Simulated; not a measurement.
# C3HOSe at 3 levels of theory: results, times and hardware

C3HOSe (SMILES O=c1cc1[Se]) has 6 atoms, and is taken here as neutral and with spin multiplicity 2. A run at the CCSD(T)/def2-SVP level (93 basis functions) took 63 s, on 2 threads of an Intel Xeon at 2.5 GHz (Skylake/Cascade Lake).

Neighbour distances: C–Se 1.76 Å, C–O 1.19 Å, C–C 1.36 to 1.58 Å, C–H 1.09 Å. Single points, run with an electronic-structure code. Settings: unrestricted. Each run used 2 threads of an Intel Xeon at 2.5 GHz (Skylake/Cascade Lake).

| Method | Basis | Energy (hartree) | Correlation energy (hartree) | Wall time | Notes |
| --- | --- | --- | --- | --- | --- |
| MP2 | def2-TZVPP (186 functions) | −2589.78220 | −0.92624 | 56 s | 13 frozen orbitals |
| CCSD(T) | def2-SVP (93 functions) | −2589.15489 | −0.81894 | 63 s | 13 frozen orbitals |

No ratio is drawn from the two times, since the runs differ in settings.

Another geometry was used too. Neighbour distances: C–Se 1.74 Å, C–O 1.18 Å, C–C 1.37 to 1.54 Å, C–H 1.06 Å. Single point, run with an electronic-structure code. Settings: def2-SVP (93 functions); unrestricted; no search from other starts. r²SCAN-D4 took 5.1 s on 2 threads of an Intel Xeon at 2.5 GHz (Skylake/Cascade Lake). Result: energy −2591.05668 hartree.

The CCSD(T)/def2-SVP run was launched with `dft run input.yaml --threads 2 --pin off --max-ram 4350MiB --events-out events.jsonl --progress --plain --runs-dir runs`.

Each time is the wall time of a single run on a shared host, where other jobs can slow it. The program was a development build of December 2026, and later builds may differ in speed. Unless noted, its times include a search for a lower state from other starts. Results belong to these settings; their convergence is not shown here.
